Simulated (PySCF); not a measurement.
# The cost of calculations on C4H2N2SSe

C4H2N2SSe (SMILES N#Cc1cnc([SeH])s1) has 10 atoms, and is taken here as neutral and with spin multiplicity 1. A run at the PBE0/def2-SVP level (144 basis functions) took 6.6 s in PySCF, on 1 thread of an Arm Neoverse V2. Every run below took under a minute.

Neighbour distances include: C–Se 1.87 Å, C–S 1.74 to 1.75 Å, C–N 1.15 to 1.34 Å, C–C 1.37 to 1.40 Å. Single point, run with PySCF 2.14.0 (with in-house routines). Settings: def2-SVP (144 functions); density fitting; continuum solvent, tetrahydrofuran. PBE0 took 6.6 s on 1 thread of an Arm Neoverse V2. Result: energy −3061.51349 hartree, HOMO–LUMO gap 4.88 eV, dipole 4.80 D.

The geometry is the same as above. NMR calculation, run with PySCF 2.14.0 (with in-house routines). Settings: pcSseg-1 (177 functions); density fitting; continuum solvent, tetrahydrofuran. KT2 took 13 s on 1 thread of an Arm Neoverse V2. Result: mean C shielding 54.0 ppm, mean H shielding 24.95 ppm, HOMO–LUMO gap 3.15 eV.

Times are wall-clock times, each measured once on a shared host, where other jobs can slow it. Results belong to these settings; their convergence is not shown here.
